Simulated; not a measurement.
# The cost of calculations on BSCl

BSCl has 3 atoms, and is taken here with a charge of +1 and with spin multiplicity 2. A run at the CCSD(T)/def2-QZVPP level (197 basis functions) finished in 23 s, on one NVIDIA H100 GPU and 2 threads of an AMD EPYC 7R13 (Zen 3). Every run below took under five minutes.

Neighbour distances: B–Cl 1.68 Å, B–S 1.61 Å. Single points, computed with an electronic-structure code. Settings: unrestricted.

| Method | Basis | Energy (hartree) | Correlation energy (hartree) | Wall time | Hardware | Notes |
| --- | --- | --- | --- | --- | --- | --- |
| PBE-D4 | def2-TZVPP (115 functions) | −882.55553 | – | 22 s | 2 threads, AMD EPYC 7R13 (Zen 3) |  |
| r²SCAN-D4 | def2-TZVPP (115 functions) | −882.87485 | – | 44 s | 2 threads, AMD EPYC 7R13 (Zen 3) |  |
| B3LYP-D4 | def2-TZVPP (115 functions) | −882.98485 | – | 23 s | 2 threads, AMD EPYC 7R13 (Zen 3) |  |
| PBE0-D4 | def2-TZVPP (115 functions) | −882.62214 | – | 34 s | 2 threads, AMD EPYC 7R13 (Zen 3) |  |
| ωB97M-V | def2-TZVPP (115 functions) | −882.89616 | – | 81 s | 2 threads, AMD EPYC 7R13 (Zen 3) |  |
| B2PLYP | def2-TZVPP (115 functions) | −882.66880 | – | 21 s | 2 threads, AMD EPYC 7R13 (Zen 3) | 11 frozen orbitals |
| CCSD(T) | def2-TZVPP (115 functions) | −881.91670 | −0.45546 | 33 s | 2 threads, AMD EPYC 7R13 (Zen 3) | 11 frozen orbitals |
| CCSD(T) | def2-QZVPP (197 functions) | −881.97504 | −0.48942 | 23 s | 1 × NVIDIA H100 + 2 threads, AMD EPYC 7R13 (Zen 3) | 11 frozen orbitals |

No ratio to PBE-D4/def2-TZVPP is drawn for the higher levels, because of different hardware or settings or searches for a lower state. A busy host probably lengthened several of these runs.

The CCSD(T)/def2-QZVPP run was launched with `dft run in.yaml --threads 2 --pin off --events-out ev --progress --plain --max-ram 32768MiB --backend cuda --devices 0, --max-vram 18GiB`.

Times are wall-clock times, each measured once on a shared host, where other jobs can slow it. Other jobs may have used the GPU too. The times of the program are those of a development build of December 2026. Unless noted, its times include a search for a lower state from other starts. The results hold for the settings shown, and need not be converged.
